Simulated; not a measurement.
# How long does B3LYP take for C5H11N?

C5H11N (SMILES C1CCNCC1) has 17 atoms, and is taken here as neutral and with spin multiplicity 3, which need not be its ground state. A run at the B3LYP-D4/def2-TZVP level (252 basis functions) took 13 s, on 4 threads of an AMD EPYC 7R43 (Zen 3). Every run below took under a minute.

Neighbour distances: C–N 1.46 Å, C–C 1.53 Å, N–H 1.01 Å, C–H 1.09 to 1.11 Å. Single point with forces, computed with an electronic-structure code. Settings: def2-TZVP (252 functions); unrestricted. B3LYP-D4 took 13 s on 4 threads of an AMD EPYC 7R43 (Zen 3). Result: energy −251.80918 hartree, dipole 3.29 D.

Another geometry was used too. Neighbour distances: C–N 1.45 Å, C–C 1.53 Å, N–H 1.02 Å, C–H 1.09 Å. Single point, computed with an electronic-structure code. Settings: def2-SVP (139 functions); unrestricted; no search from other starts. r²SCAN-D4 took 3.6 s on 4 threads of an Arm Neoverse V2. Result: energy −251.34303 hartree.

The B3LYP-D4/def2-TZVP run was launched with `dft run input.yaml --threads 4 --pin off --max-ram 11264MiB --backend cpu --events-out ev --progress --plain --runs-dir out`.

Times are wall-clock times, each measured once on a shared host, where other jobs can slow it. The program was a development build of December 2026, and later builds may differ in speed. Unless noted, its times include a search for a lower state from other starts. The results hold for the settings shown, and need not be converged.
